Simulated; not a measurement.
# How long does r²SCAN take for GaSi3HF?

GaSi3HF has 6 atoms, and is taken here as neutral and with spin multiplicity 2. A run at the r²SCAN-D4/def2-SVP level (105 basis functions) finished in 11 s, on 2 threads of an Arm Neoverse V2.

Neighbour distances: Ga–Si 2.51 to 2.70 Å, Ga–F 1.85 Å, Si–Si 2.22 to 2.26 Å, Ga–H 1.68 Å. Single points, run with an electronic-structure code. Settings: unrestricted. Each run used 2 threads of an Arm Neoverse V2.
- r²SCAN-D4 (def2-SVP, 105 functions; no search from other starts): 11 s; energy −2892.97185 hartree
- HF (STO-3G, 51 functions): 32 s; energy −2856.22688 hartree

No cost ratio is given, since the runs differ in settings. ⟨S²⟩ of the unrestricted determinant reaches 2.35, against 0.75 for a pure spin state.

The r²SCAN-D4/def2-SVP run was launched with `dft run input.yaml --threads 2 --pin off --max-ram 4350MiB --events-out events.jsonl --progress --plain --runs-dir runs`.

Each time is the wall time of a single run on a shared host, where other jobs can slow it. The program was a development build of December 2026, and later builds may differ in speed. Unless noted, its times include a search for a lower state from other starts. Results belong to these settings; their convergence is not shown here.
